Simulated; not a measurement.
# What PBE and r²SCAN cost for Zr3AlN4

The system is a crystal of composition Zr3AlN4. A run at the r²SCAN level (8 atoms, 12×12×12 k mesh) finished in 37 s, on 1 thread of an Intel Xeon 6975P-C (Granite Rapids). Every run below took under five minutes.

Cell: 8 atoms, space group R-3m, edges of 10.632 Å, angles of 17.1°, 11.32 Å³ per atom. Single points with forces and stress, run with an electronic-structure code. Settings: a 12×12×12 k mesh; no spin polarisation. Hardware for each run: 1 thread of an Intel Xeon 6975P-C (Granite Rapids).
- PBE (plane waves to 420 eV with PAW; also bands on a path, DOS, Bader charges, populations and fields on a grid): 96 s; no gap, pressure 0.0 GPa, largest force 0.006 eV/Å
- r²SCAN (plane waves to 500 eV with PAW): 37 s; no gap, pressure −2.3 GPa, largest force 0.054 eV/Å

No cost ratio is given, since the runs differ in settings.

The r²SCAN run was launched with `dft run input.yaml --threads 1 --pin off --max-ram 2560MiB --backend cpu --events-out ev --progress --plain --runs-dir out`.

Times are wall-clock times, each measured once on a host shared with other jobs, which makes it rough. The times of the program are those of a development build of December 2026. Results belong to these settings; their convergence is not shown here.
